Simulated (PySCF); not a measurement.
# Timings for C8H19B: ωB97X and PBE0

C8H19B (SMILES BCC(C)C(C)C(C)C) has 28 atoms, and is taken here as neutral and with spin multiplicity 1. An NMR calculation at the PBE0/6-31G* level (164 basis functions) finished in 26 s in PySCF, on 1 thread of an Arm Neoverse V2. Every run below took under a minute.

Neighbour distances: C–C 1.52 to 1.54 Å, B–C 1.59 Å, C–H 1.09 to 1.11 Å, B–H 1.18 Å. NMR calculations, computed with PySCF 2.14.0 (with in-house routines). Settings: 6-31G* (164 functions); density fitting. Hardware for each run: 1 thread of an Arm Neoverse V2.

| Method | Mean C shielding (ppm) | Mean H shielding (ppm) | HOMO–LUMO gap (eV) | Wall time |
| --- | --- | --- | --- | --- |
| PBE0 | 163.8 | 30.91 | 7.62 | 26 s |
| ωB97X | 167.8 | 31.07 | 12.42 | 35 s |

Each time is the wall time of a single run on a host shared with other jobs, which makes it rough. The results hold for the settings shown, and need not be converged.
